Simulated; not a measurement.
# What PBEsol and HSE06 cost for BeIn32P32

The system is a supercell of composition BeIn32P32 with a charge of +2 per cell. A run at the HSE06 level (65 atoms, 1×1×1 shifted k mesh) finished in 27 s, on one NVIDIA GB200 GPU and 8 threads of an Arm Neoverse V2. Every run below took under a minute.

Cell: 65 atoms, edges of 11.756 Å, angles of 90°, 25.00 Å³ per atom. Single point with forces, populations and analysis of states, run with an electronic-structure code. Settings: plane waves to 420 eV with PAW; a 1×1×1 shifted k mesh; no spin polarisation; symmetry off. HSE06 took 27 s on one NVIDIA GB200 GPU and 8 threads of an Arm Neoverse V2. Result: gap 2.19 eV, largest force 0.087 eV/Å.

Starting cell: 65 atoms, edges of 11.756 Å, angles of 90°, 25.00 Å³ per atom. Its atoms' positions may differ from those above. Relaxation of the atoms, run with an electronic-structure code. Further output: populations. Settings: plane waves to 420 eV with PAW; a 1×1×1 shifted k mesh; no spin polarisation; symmetry off. PBEsol took 11 s on one NVIDIA GB200 GPU and 8 threads of an Arm Neoverse V2. Result: gap 1.41 eV.

The HSE06 run was launched with `dft run in.yaml --threads 8 --pin off --max-ram 118750MiB --runs-dir r --events-out ev --progress --plain --backend cuda --devices 0, --max-vram 170GiB`.

Each time is the wall time of a single run on a host shared with other jobs, which makes it rough. Other jobs may have used the GPU too. The program was a development build of December 2026, and later builds may differ in speed. Gaps lie between the cell's highest filled and lowest empty level on the k mesh. The results hold for the settings shown, and need not be converged.
